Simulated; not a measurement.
NaCrO3: results and run times by method

The system is a crystal of composition NaCrO3. A run at the r²SCAN level (5 atoms, 10×10×10 k mesh) took 8.3 s, on 1 thread of an Arm Neoverse V2.

Cell: 5 atoms, space group Pm-3m, edges of 3.748 Å, angles of 90°, 10.53 Å³ per atom. Single points with forces and stress, run with an electronic-structure code. Settings: a 10×10×10 k mesh; no spin polarisation. Each one ran with 1 thread of an Arm Neoverse V2.

Method  Basis        Gap (eV)  Pressure (GPa)  Wall time
PBE     PAW, 420 eV  none      −7.6            3.0 s
r²SCAN  PAW, 500 eV  none      −13.6           8.3 s

No ratio is drawn from the two times, since the runs differ in settings.

The r²SCAN run was launched with:
    dft run input.yaml --threads 1 --pin off --max-ram 2560MiB --backend cpu --events-out ev --progress --plain --runs-dir out

Each time is the wall time of a single run on a shared host, where other jobs can slow it. The times of the program are those of a development build of December 2026. The results hold for the settings shown, and need not be converged.
